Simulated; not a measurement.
# Timings for CH4BrSn: LDA and PBE0

CH4BrSn (SMILES [CH3][SnH][Br]) has 7 atoms, and is taken here as neutral and with spin multiplicity 4, which need not be its ground state. A run at the PBE0/def2-TZVPD level (186 basis functions) took 14 s, on 2 threads of an Intel Xeon Platinum 8488C (Sapphire Rapids).

Neighbour distances: Sn–Br 2.53 Å, Sn–C 2.18 Å, Sn–H 1.74 Å, C–H 1.10 Å. Single point, run with an electronic-structure code. Settings: def2-TZVPD (186 functions); unrestricted; core potential. PBE0 took 14 s on 2 threads of an Intel Xeon Platinum 8488C (Sapphire Rapids). Result: energy −2828.46177 hartree.

Another geometry was used too. Neighbour distances: Sn–Br 2.61 Å, Sn–C 2.23 Å, Sn–H 1.74 Å, C–H 1.08 to 1.18 Å. The geometry need not be a minimum. Single point, computed with an electronic-structure code. Settings: STO-3G (54 functions); unrestricted. LDA took 2.3 s on 2 threads of an AMD EPYC 7R13 (Zen 3). Result: energy −8541.19925 hartree.

The PBE0/def2-TZVPD run was launched with `dft run input.yaml --threads 2 --pin off --max-ram 4350MiB --events-out events.jsonl --progress --plain --runs-dir runs`.

Times are wall-clock times, each measured once on a host shared with other jobs, which makes it rough. The program was a development build of December 2026, and later builds may differ in speed. Unless noted, its times include a search for a lower state from other starts. Results belong to these settings; their convergence is not shown here.
